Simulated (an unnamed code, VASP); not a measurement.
# What PBE and HSE06 cost for GaAl2As3

The system is a crystal of composition GaAl2As3. A run at the HSE06 level (6 atoms, 4×4×4 k mesh) finished in 3.0 min in the unnamed code, on 4 threads of an Arm Neoverse V1.

Cell: 6 atoms, space group Imm2, edges of 6.951 Å, angles of 146.4°, 60° and 131.8°, 22.85 Å³ per atom. Single points with forces, stress and bands on a path, run with the unnamed code. Settings: no spin polarisation. Each one ran with 4 threads of an Arm Neoverse V1.

| Method | Basis | k mesh | Gap (eV) | Pressure (GPa) | Largest force (eV/Å) | Wall time |
| --- | --- | --- | --- | --- | --- | --- |
| PBE | PAW, 420 eV | 8×8×8 | 1.44 | 2.2 | 0.056 | 24 s |
| r²SCAN | PAW, 500 eV | 8×8×8 | 1.80 | 0.0 | 0.004 | 30 s |
| HSE06 | PAW, 420 eV | 4×4×4 | 2.08 | 0.4 | 0.028 | 3.0 min |
| PBE0 | PAW, 420 eV | 4×4×4 | 2.72 | 0.2 | 0.019 | 3.2 min |

No ratio to PBE is drawn for r²SCAN, HSE06 or PBE0, since the runs differ in settings.

Starting cell: 6 atoms, space group Imm2, edges of 7.024 Å, angles of 146.4°, 60° and 131.8°, 23.57 Å³ per atom. Relaxation of cell and atoms, run with VASP 6.6.1. Settings: plane waves to 550 eV with PAW (Al, As, Ga_d); an 8×8×8 k mesh; no spin polarisation; r²SCAN. Result: relaxed volume 22.84 Å³/atom, gap 1.79 eV.

The HSE06 run was launched with `dft run input.yaml --threads 4 --pin off --max-ram 6451MiB --backend cpu --events-out ev --progress --plain --runs-dir out`.

Times are wall-clock times, each measured once on a shared host, where other jobs can slow it. The unnamed code was a development build of December 2026, and later builds may differ in speed. Gaps are read on the k mesh, which can miss the band edges. The results hold for the settings shown, and need not be converged.
